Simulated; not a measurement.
# CH3Si: results and run times by method

CH3Si has 5 atoms, and is taken here as neutral and with spin multiplicity 4, which need not be its ground state. A run at the CCSDT(Q)/cc-pVDZ level (47 basis functions) took 15 s, on 1 thread of an AMD EPYC 9R45 (Zen 5). Every run below took under a minute.

Neighbour distances: Si–C 1.67 Å, Si–H 1.48 Å, C–H 1.07 Å. Single points, run with an electronic-structure code. Settings: cc-pVDZ (47 functions); unrestricted. Hardware for each run: 1 thread of an AMD EPYC 9R45 (Zen 5).

| Method | Energy (hartree) | Correlation energy (hartree) | Wall time | Notes |
| --- | --- | --- | --- | --- |
| PBE | −328.94609 | – | 0.39 s |  |
| r²SCAN | −329.11276 | – | 0.87 s |  |
| HF | −328.35729 | – | 0.21 s |  |
| B3LYP | −329.17752 | – | 0.54 s |  |
| PBE0 | −328.98756 | – | 0.51 s |  |
| ωB97M-V | −329.10337 | – | 1.7 s |  |
| B2PLYP | −328.97865 | – | 0.57 s | 6 frozen orbitals |
| MP2 | −328.52650 | −0.16920 | 0.27 s | 6 frozen orbitals; no search from other starts; also forces |
| RPA@PBE | −328.68983 | −0.35019 | 0.48 s | 6 frozen orbitals |
| CCSD(T) | −328.56996 | −0.21267 | 0.84 s | 6 frozen orbitals |
| CCSDT(Q) | −328.57121 | −0.21391 | 15 s | 6 frozen orbitals |

No ratio to PBE is drawn for the higher levels, because of different settings or searches for a lower state. CCSDT(Q) lies 1.25 millihartree below CCSD(T).

The CCSDT(Q) run was launched with `dft run in.yaml --threads 1 --pin off --events-out ev --progress --plain --max-ram 2393MiB`.

Each time is the wall time of a single run on a shared host, where other jobs can slow it. The times of the program are those of a development build of December 2026. Unless noted, its times include a search for a lower state from other starts. The results hold for the settings shown, and need not be converged.
